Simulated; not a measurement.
# How long does r²SCAN take for AlBSiH5F?

AlBSiH5F (SMILES B[SiH+][AlH2-][F]) has 9 atoms, and is taken here as neutral and with spin multiplicity 1. A run at the r²SCAN-D4/def2-SVP level (89 basis functions) took 1.1 s, on 1 thread of an Intel Xeon 6975P-C (Granite Rapids).

Neighbour distances include: Al–Si 2.55 Å, Al–F 1.67 Å, B–Si 1.93 Å, Si–H 1.49 Å. Single points, run with an electronic-structure code. Each run used 1 thread of an Intel Xeon 6975P-C (Granite Rapids).
- r²SCAN-D4 (def2-SVP, 89 functions; no search from other starts): 1.1 s; energy −659.19232 hartree, HOMO–LUMO gap 2.21 eV
- HF (STO-3G, 33 functions): 0.14 s; energy −649.87117 hartree

No ratio is drawn from the two times, since the runs differ in settings.

The r²SCAN-D4/def2-SVP run was launched with `dft run input.yaml --threads 1 --pin off --max-ram 2610MiB --events-out events.jsonl --progress --plain --runs-dir runs`.

Times are wall-clock times, each measured once on a host shared with other jobs, which makes it rough. The program was a development build of December 2026, and later builds may differ in speed. Unless noted, its times include a search for a lower state from other starts. The results hold for the settings shown, and need not be converged.
